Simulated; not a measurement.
# What PBE and PBE0 cost for C12H15CrO6

C12H15CrO6 has 34 atoms, and is taken here with a charge of +1 and with spin multiplicity 3, which need not be its ground state. A run at the PBE0-D4/def2-TZVP level (693 basis functions) took 11 s, on one NVIDIA H100 GPU and 2 threads of an AMD EPYC 7R13 (Zen 3). Every run below took under a minute.

Neighbour distances: Cr–O 1.96 Å, C–O 1.28 Å, C–C 1.40 to 1.51 Å, C–H 1.10 to 1.12 Å. Single points, computed with an electronic-structure code. Settings: def2-TZVP (693 functions); unrestricted; no search from other starts; density fitting. Hardware for each run: one NVIDIA H100 GPU and 2 threads of an AMD EPYC 7R13 (Zen 3).

| Method | Energy (hartree) | Wall time | Notes |
| --- | --- | --- | --- |
| LDA | −1952.72563 | 12 s | started from an earlier run |
| PBE-D4 | −1961.18288 | 11 s | started from an earlier run |
| B97M-V | −1962.07054 | 20 s | started from an earlier run |
| r²SCAN-D4 | −1961.94407 | 18 s | started from an earlier run |
| PBE0-D4 | −1961.17093 | 11 s |  |

No ratio to PBE-D4 is drawn for B97M-V, r²SCAN-D4 or PBE0-D4, because of different settings or a start from an earlier run. ⟨S²⟩ of the unrestricted determinant reaches 2.75, against 2.00 for a pure spin state.

The PBE0-D4 run was launched with `dft run in.yaml --threads 2 --pin off --events-out ev --progress --plain --max-ram 22528MiB --backend cuda --devices 0, --max-vram 18GiB`.

Each time is the wall time of a single run on a host shared with other jobs, which makes it rough. Other jobs may have used the GPU too. The times of the program are those of a development build of December 2026. Results belong to these settings; their convergence is not shown here.
